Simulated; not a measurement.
# C2H7ClSi3 at 3 levels of theory: results, times and hardware

C2H7ClSi3 (SMILES C#C[SiH]([SiH3])[SiH2]Cl) has 13 atoms, and is taken here as neutral and with spin multiplicity 1. A run at the CCSD(T)/def2-SVP level (135 basis functions) needed 12 s, on 2 threads of an Intel Xeon 6975P-C (Granite Rapids). Every run below took under a minute.

Neighbour distances include: Si–Cl 2.08 Å, Si–Si 2.34 to 2.35 Å, Si–C 1.83 Å, C–C 1.22 Å. Single points, computed with an electronic-structure code. Each one ran with 2 threads of an Intel Xeon 6975P-C (Granite Rapids).

| Method | Basis | Energy (hartree) | Correlation energy (hartree) | Wall time | Notes |
| --- | --- | --- | --- | --- | --- |
| MP2 | def2-TZVPP (328 functions) | −1407.03396 | −0.85686 | 14 s | 22 frozen orbitals |
| CCSD(T) | def2-SVP (135 functions) | −1406.39953 | −0.77792 | 12 s | 22 frozen orbitals |

No ratio is drawn from the two times, since the runs differ in settings.

Another geometry was used too. Neighbour distances include: Si–Cl 2.04 Å, Si–Si 2.33 Å, Si–C 1.86 Å, C–C 1.20 Å. Single point, computed with an electronic-structure code. Settings: def2-SVP (135 functions); no search from other starts. r²SCAN-D4 took 1.9 s on 2 threads of an Intel Xeon 6975P-C (Granite Rapids). Result: energy −1408.44156 hartree, HOMO–LUMO gap 5.54 eV.

The CCSD(T)/def2-SVP run was launched with `dft run input.yaml --threads 2 --pin off --max-ram 5220MiB --events-out events.jsonl --progress --plain --runs-dir runs`.

Times are wall-clock times, each measured once on a shared host, where other jobs can slow it. The times of the program are those of a development build of December 2026. Unless noted, its times include a search for a lower state from other starts. The results hold for the settings shown, and need not be converged.
